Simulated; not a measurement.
# In16Ga16N32: results and run times by method

The system is an interface cell of composition In16Ga16N32. A run at the HSE06 level (64 atoms, 3×4×1 k mesh) finished in 2.4 min, on one NVIDIA H100 GPU and 4 threads of an AMD EPYC 7R13 (Zen 3). Every run below took under five minutes.

Cell: 64 atoms, edges of 5.763, 3.537 and 45.212 Å, angles of 90°. Single points with forces, populations and analysis of states, run with an electronic-structure code. Settings: a 3×4×1 k mesh; no spin polarisation. Hardware for each run: one NVIDIA H100 GPU and 4 threads of an AMD EPYC 7R13 (Zen 3).

| Method | Basis | Gap (eV) | Largest force (eV/Å) | Wall time | Notes |
| --- | --- | --- | --- | --- | --- |
| r²SCAN | PAW, 500 eV | 0.23 | 0.083 | 8.1 s |  |
| HSE06 | PAW, 420 eV | 0.85 | 0.096 | 2.4 min | also fields on a grid |

No ratio is drawn from the two times, since the runs differ in settings.

The HSE06 run was launched with `dft run in.yaml --threads 4 --pin off --max-ram 42750MiB --runs-dir r --events-out ev --progress --plain --backend cuda --devices 0, --max-vram 37GiB`.

Times are wall-clock times, each measured once on a shared host, where other jobs can slow it. Other jobs may have used the GPU too. The times of the program are those of a development build of December 2026. Gaps lie between the cell's highest filled and lowest empty level on the k mesh. Results belong to these settings; their convergence is not shown here.
